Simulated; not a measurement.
# Timings for GeSi2H2F: HF and r²SCAN

GeSi2H2F has 6 atoms, and is taken here with a charge of −1 and with spin multiplicity 1. A run at the r²SCAN-D4/def2-SVPD level (125 basis functions) took 2.6 s, on 2 threads of an Intel Xeon Platinum 8259CL (Cascade Lake). Every run below took under ten seconds.

Neighbour distances: Ge–Si 2.34 to 2.66 Å, Ge–F 2.05 Å, Si–Si 2.26 Å, Si–H 1.50 Å. No bond of normal length joins GeSi2HF and H, which come within 2.01 Å. Single points, computed with an electronic-structure code. Each one ran with 2 threads of an Intel Xeon Platinum 8259CL (Cascade Lake).

| Method | Basis | Energy (hartree) | HOMO–LUMO gap (eV) | Wall time | Notes |
| --- | --- | --- | --- | --- | --- |
| r²SCAN-D4 | def2-SVPD (125 functions) | −2756.41004 | 1.10 | 2.6 s | no search from other starts |
| HF | STO-3G (43 functions) | −2721.77546 | – | 0.63 s |  |

No cost ratio is given, since the runs differ in settings.

The r²SCAN-D4/def2-SVPD run was launched with `dft run input.yaml --threads 2 --pin off --max-ram 4350MiB --events-out events.jsonl --progress --plain --runs-dir runs`.

Each time is the wall time of a single run on a host shared with other jobs, which makes it rough. The times of the program are those of a development build of December 2026. Unless noted, its times include a search for a lower state from other starts. The results hold for the settings shown, and need not be converged.
